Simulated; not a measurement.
The cost of calculations on C6H8O2

C6H8O2 has 16 atoms, and is taken here with a charge of +1 and with spin multiplicity 2. A run at the CCSD(T)/def2-TZVPP level (360 basis functions) needed 2.2 min, on one NVIDIA H100 GPU and 2 threads of an AMD EPYC 7R13 (Zen 3). Every run below took under five minutes.

Neighbour distances: C–O 1.20 Å, C–C 1.51 to 1.52 Å, C–H 1.09 to 1.10 Å. Single points, computed with an electronic-structure code. Settings: unrestricted. Each run used one NVIDIA H100 GPU and 2 threads of an AMD EPYC 7R13 (Zen 3).

Method     Basis                       Energy (hartree)  Correlation energy (hartree)  Wall time  Notes
PBE-D4     def2-TZVPP (360 functions)  −383.28161        –                             5.0 s
r²SCAN-D4  def2-TZVPP (360 functions)  −383.51975        –                             5.5 s
B3LYP-D4   def2-TZVPP (360 functions)  −383.73857        –                             3.9 s
PBE0-D4    def2-TZVPP (360 functions)  −383.28465        –                             4.0 s
ωB97M-V    def2-TZVPP (360 functions)  −383.55529        –                             14 s
B2PLYP     def2-TZVPP (360 functions)  −383.39005        –                             4.1 s      8 frozen orbitals
MP2        def2-QZVPP (696 functions)  −382.91277        −1.46376                      12 s       8 frozen orbitals
CCSD(T)    def2-TZVPP (360 functions)  −382.92651        −1.49422                      2.2 min    8 frozen orbitals

No ratio to PBE-D4/def2-TZVPP is drawn for the higher levels, because of different settings or searches for a lower state.

The CCSD(T)/def2-TZVPP run was launched with:
    dft run in.yaml --threads 2 --pin off --events-out ev --progress --plain --max-ram 31744MiB --backend cuda --devices 0, --max-vram 18GiB

Each time is the wall time of a single run on a shared host, where other jobs can slow it. Other jobs may have used the GPU too. The times of the program are those of a development build of December 2026. Unless noted, its times include a search for a lower state from other starts. Results belong to these settings; their convergence is not shown here.
